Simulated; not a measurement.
What r²SCAN and CCSD(T) cost for COS2

COS2 (SMILES S=C1OS1) has 4 atoms, and is taken here as neutral and with spin multiplicity 1. A run at the CCSD(T)/def2-TZVPP level (146 basis functions) took 17 s, on 2 threads of an Arm Neoverse V2.

Neighbour distances: S–O 1.77 Å, C–S 1.57 to 1.75 Å, C–O 1.30 Å. Single points, run with an electronic-structure code. Hardware for each run: 2 threads of an Arm Neoverse V2.

Method     Basis                    Energy (hartree)  Wall time  Notes
r²SCAN-D4  def2-SVP (64 functions)  −909.18394        0.92 s     no search from other starts
HF         STO-3G (28 functions)    −897.49632        0.08 s

No ratio is drawn from the two times, since the runs differ in settings.

Another geometry was used too. Neighbour distances: S–O 1.79 Å, C–S 1.58 to 1.75 Å, C–O 1.31 Å. Single point, computed with an electronic-structure code. Settings: def2-TZVPP (146 functions). CCSD(T) (12 frozen orbitals) took 17 s on 2 threads of an Arm Neoverse V2. Result: energy −908.54909 hartree, correlation energy −0.78849 hartree.

The CCSD(T)/def2-TZVPP run was launched with:
    dft run input.yaml --threads 2 --pin off --max-ram 4350MiB --events-out events.jsonl --progress --plain --runs-dir runs

Each time is the wall time of a single run on a shared host, where other jobs can slow it. The program was a development build of December 2026, and later builds may differ in speed. Unless noted, its times include a search for a lower state from other starts. Results belong to these settings; their convergence is not shown here.
